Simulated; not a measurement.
# How long does HSE06 take for Zr32P2O62?

The system is a supercell of composition Zr32P2O62 with a charge of −2 per cell. A run at the HSE06 level (96 atoms, 1×1×1 shifted k mesh) finished in 33 s, on one NVIDIA GB200 GPU and 8 threads of an Arm Neoverse V2. Every run below took under a minute.

Cell: 96 atoms, edges of 10.256, 10.423 and 10.590 Å, angles of 90°, 99.6° and 90°, 11.63 Å³ per atom. Single points with forces, populations and analysis of states, run with an electronic-structure code. Settings: a 1×1×1 shifted k mesh; no spin polarisation; symmetry off. Each one ran with one NVIDIA GB200 GPU and 8 threads of an Arm Neoverse V2.
- r²SCAN (plane waves to 500 eV with PAW): 4.5 s; gap 1.44 eV, largest force 0.259 eV/Å
- HSE06 (plane waves to 420 eV with PAW): 33 s; gap 2.05 eV, largest force 0.296 eV/Å

No ratio is drawn from the two times, since the runs differ in settings.

The HSE06 run was launched with `dft run in.yaml --threads 8 --pin off --max-ram 118750MiB --runs-dir r --events-out ev --progress --plain --backend cuda --devices 0, --max-vram 170GiB`.

Times are wall-clock times, each measured once on a shared host, where other jobs can slow it. Other jobs may have used the GPU too. The times of the program are those of a development build of December 2026. Gaps lie between the cell's highest filled and lowest empty level on the k mesh. The results hold for the settings shown, and need not be converged.
